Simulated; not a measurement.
# What PBE and CCSD(T) cost for C2H8FInOSi

C2H8FInOSi has 14 atoms, and is taken here with a charge of +1 and with spin multiplicity 2. A run at the CCSD(T)/def2-TZVPP level (328 basis functions) took 2.1 min, on one NVIDIA H100 GPU and 2 threads of an AMD EPYC 7R13 (Zen 3).

Neighbour distances include: In–Si 3.06 Å, In–O 2.47 Å, In–C 2.23 Å, Si–O 1.69 Å. Single points, computed with an electronic-structure code. Settings: unrestricted; core potential. Hardware for each run: one NVIDIA H100 GPU and 2 threads of an AMD EPYC 7R13 (Zen 3).

| Method | Basis | Energy (hartree) | Correlation energy (hartree) | Wall time | Notes |
| --- | --- | --- | --- | --- | --- |
| PBE-D4 | def2-TZVPP (328 functions) | −735.08663 | – | 10 s |  |
| r²SCAN-D4 | def2-TZVPP (328 functions) | −735.43573 | – | 8.6 s |  |
| B3LYP-D4 | def2-TZVPP (328 functions) | −735.62464 | – | 6.5 s |  |
| PBE0-D4 | def2-TZVPP (328 functions) | −735.12021 | – | 4.5 s |  |
| ωB97M-V | def2-TZVPP (328 functions) | −735.33731 | – | 14 s |  |
| B2PLYP | def2-TZVPP (328 functions) | −734.99430 | – | 16 s | 13 frozen orbitals |
| MP2 | def2-QZVPP (620 functions) | −734.15210 | −1.47236 | 18 s | 13 frozen orbitals |
| CCSD(T) | def2-TZVPP (328 functions) | −733.96048 | −1.30360 | 2.1 min | 13 frozen orbitals |

No ratio to PBE-D4/def2-TZVPP is drawn for the higher levels, because of different settings or searches for a lower state.

The CCSD(T)/def2-TZVPP run was launched with `dft run in.yaml --threads 2 --pin off --events-out ev --progress --plain --max-ram 22528MiB --backend cuda --devices 0, --max-vram 18GiB`.

Each time is the wall time of a single run on a shared host, where other jobs can slow it. Other jobs may have used the GPU too. The program was a development build of December 2026, and later builds may differ in speed. Unless noted, its times include a search for a lower state from other starts. The results hold for the settings shown, and need not be converged.
